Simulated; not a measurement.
# In3: results and run times by method

In3 has 3 atoms, and is taken here with a charge of +1 and with spin multiplicity 3, which need not be its ground state. A run at the RPA@PBE/def2-TZVP level (150 basis functions) finished in 14 s, on 2 threads of an AMD EPYC 7R43 (Zen 3), building on an earlier run. Every run below took under a minute.

Neighbour distances: In–In 3.32 Å. Single points, run with an electronic-structure code. Settings: def2-TZVP (150 functions); unrestricted; no search from other starts; core potential; started from an earlier run. Each run used 2 threads of an AMD EPYC 7R43 (Zen 3).

| Method | Energy (hartree) | Correlation energy (hartree) | Wall time | Notes |
| --- | --- | --- | --- | --- |
| PBE-D4 | −570.25543 | – | 6.5 s |  |
| B97M-V | −570.23432 | – | 22 s |  |
| r²SCAN-D4 | −570.43722 | – | 27 s |  |
| HF | −567.48856 | – | 43 s |  |
| B3LYP-D4 | −570.45031 | – | 25 s |  |
| BHLYP-D4 | −570.00994 | – | 22 s |  |
| PBE0-D4 | −570.23594 | – | 20 s |  |
| B2PLYP | −569.59383 | – | 15 s | 12 frozen orbitals |
| MP2 | −568.26022 | −0.77163 | 31 s | 12 frozen orbitals |
| RPA@PBE | −568.51151 | −1.06967 | 14 s | 12 frozen orbitals |

No ratio to PBE-D4 is drawn for the higher levels, because of a start from an earlier run.

The RPA@PBE run was launched with `dft run in.yaml --threads 2 --pin off --events-out ev --progress --plain --max-ram 4352MiB`.

Times are wall-clock times, each measured once on a host shared with other jobs, which makes it rough. The times of the program are those of a development build of December 2026. The results hold for the settings shown, and need not be converged.
